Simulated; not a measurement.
# C4H14CuO2S2 at 3 levels of theory: results, times and hardware

C4H14CuO2S2 has 23 atoms, and is taken here with a charge of −1 and with spin multiplicity 3, which need not be its ground state. A run at the PBE0-D4/def2-TZVP level (389 basis functions) finished in 15 s, on one NVIDIA H100 GPU and 2 threads of an AMD EPYC 7R13 (Zen 3). Every run below took under a minute.

Neighbour distances include: Cu–S 2.50 Å, Cu–O 1.87 Å, C–S 1.82 Å, O–H 0.97 Å. Single points, computed with an electronic-structure code. Settings: def2-TZVP (389 functions); unrestricted; no search from other starts. Each one ran with one NVIDIA H100 GPU and 2 threads of an AMD EPYC 7R13 (Zen 3).

| Method | Energy (hartree) | Wall time | Notes |
| --- | --- | --- | --- |
| PBE-D4 | −2747.40007 | 11 s | started from an earlier run |
| LC-ωPBE | −2747.69046 | 12 s | started from an earlier run |
| PBE0-D4 | −2747.46833 | 15 s |  |

No ratio to PBE-D4 is drawn for LC-ωPBE or PBE0-D4, because of different settings or a start from an earlier run. The highest filled level lies above zero in at least one run, where the extra charge is then held only by the finite basis.

The PBE0-D4 run was launched with `dft run in.yaml --threads 2 --pin off --events-out ev --progress --plain --max-ram 32768MiB --backend cuda --devices 0, --max-vram 18GiB`.

Times are wall-clock times, each measured once on a host shared with other jobs, which makes it rough. Other jobs may have used the GPU too. The program was a development build of December 2026, and later builds may differ in speed. The results hold for the settings shown, and need not be converged.
